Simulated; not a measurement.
# RuNH: results and run times by method

RuNH has 3 atoms, and is taken here as neutral and with spin multiplicity 1. A run at the CCSDT(Q)/def2-TZVPP level (101 basis functions) finished in 20 s, on one NVIDIA H100 GPU and 2 threads of an AMD EPYC 7R13 (Zen 3). Every run below took under ten minutes.

Neighbour distances: Ru–N 1.64 Å, N–H 1.03 Å. Single points, computed with an electronic-structure code. Settings: core potential.

| Method | Basis | Energy (hartree) | Correlation energy (hartree) | Dipole (D) | Wall time | Hardware | Notes |
| --- | --- | --- | --- | --- | --- | --- | --- |
| PBE | def2-TZVPP (101 functions) | −150.13105 | – | – | 71 s | 1 thread, AMD EPYC 7R13 (Zen 3) | unrestricted |
| r²SCAN | def2-TZVPP (101 functions) | −150.16565 | – | 1.40 | 5.1 min | 1 thread, AMD EPYC 7R13 (Zen 3) | unrestricted; also forces |
| HF | def2-TZVPP (101 functions) | −149.03984 | – | – | 36 s | 1 thread, AMD EPYC 7R13 (Zen 3) | unrestricted |
| B3LYP | def2-TZVPP (101 functions) | −150.18963 | – | – | 37 s | 1 thread, AMD EPYC 7R13 (Zen 3) | unrestricted |
| PBE0 | def2-TZVPP (101 functions) | −150.07265 | – | 1.63 | 1.8 min | 1 thread, AMD EPYC 7R13 (Zen 3) | unrestricted; also forces |
| ωB97X-V | def2-TZVPP (101 functions) | −150.07967 | – | – | 1.7 min | 1 thread, AMD EPYC 7R13 (Zen 3) | unrestricted |
| B2PLYP | def2-TZVPP (101 functions) | −149.93070 | – | – | 1.8 min | 1 thread, AMD EPYC 7R13 (Zen 3) | 5 frozen orbitals; unrestricted |
| MP2 | def2-SVP (50 functions) | −149.44489 | −0.50238 | – | 37 s | 1 thread, AMD EPYC | no frozen orbitals; unrestricted |
| RPA@PBE | def2-TZVPP (101 functions) | −149.75005 | −0.78087 | – | 74 s | 1 thread, AMD EPYC 7R13 (Zen 3) | 5 frozen orbitals; unrestricted |
| CCSD(T) | def2-TZVPP (101 functions) | −149.55334 | −0.55020 | – | 3.6 s | 1 × NVIDIA H100 + 2 threads, AMD EPYC 7R13 (Zen 3) | 5 frozen orbitals |
| CCSD(T) | def2-QZVPP (175 functions) | −149.59096 | −0.58032 | – | 8.0 s | 1 × NVIDIA H100 + 2 threads, AMD EPYC 7R13 (Zen 3) | 5 frozen orbitals |
| CCSDT(Q) | def2-TZVPP (101 functions) | −149.55783 | −0.55469 | – | 20 s | 1 × NVIDIA H100 + 2 threads, AMD EPYC 7R13 (Zen 3) | 5 frozen orbitals |

No ratio to PBE/def2-TZVPP is drawn for the higher levels, because of different hardware or settings or searches for a lower state. ⟨S²⟩ of the unrestricted determinant reaches 2.02, against 0.00 for a pure spin state. CCSDT(Q)/def2-TZVPP lies 4.49 millihartree below CCSD(T)/def2-TZVPP. The T1 diagnostic reaches 0.091, so coupled cluster is less dependable here than usual.

The CCSDT(Q)/def2-TZVPP run was launched with `dft run in.yaml --threads 2 --pin off --events-out ev --progress --plain --max-ram 24576MiB --backend cuda --devices 0, --max-vram 18GiB`.

Each time is the wall time of a single run on a shared host, where other jobs can slow it. Other jobs may have used the GPU too. The times of the program are those of a development build of December 2026. Unless noted, its times include a search for a lower state from other starts. The results hold for the settings shown, and need not be converged.
